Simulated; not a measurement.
# The cost of calculations on C4H4FN

C4H4FN (SMILES FC1=CN=CC1) has 10 atoms, and is taken here as neutral and with spin multiplicity 1. A run at the r²SCAN-D4/def2-SVP level (104 basis functions) took 1.5 s, on 2 threads of an Intel Xeon Platinum 8488C (Sapphire Rapids).

Neighbour distances: C–F 1.34 Å, C–N 1.28 to 1.39 Å, C–C 1.34 to 1.50 Å, C–H 1.07 to 1.09 Å. Single points, run with an electronic-structure code. Each one ran with 2 threads of an Intel Xeon Platinum 8488C (Sapphire Rapids).

| Method | Basis | Energy (hartree) | Wall time | Notes |
| --- | --- | --- | --- | --- |
| r²SCAN-D4 | def2-SVP (104 functions) | −308.97771 | 1.5 s | no search from other starts |
| HF | STO-3G (34 functions) | −303.66562 | 1.4 s |  |

No ratio is drawn from the two times, since the runs differ in settings.

The r²SCAN-D4/def2-SVP run was launched with `dft run input.yaml --threads 2 --pin off --max-ram 4350MiB --events-out events.jsonl --progress --plain --runs-dir runs`.

Times are wall-clock times, each measured once on a shared host, where other jobs can slow it. The times of the program are those of a development build of December 2026. Unless noted, its times include a search for a lower state from other starts. The results hold for the settings shown, and need not be converged.
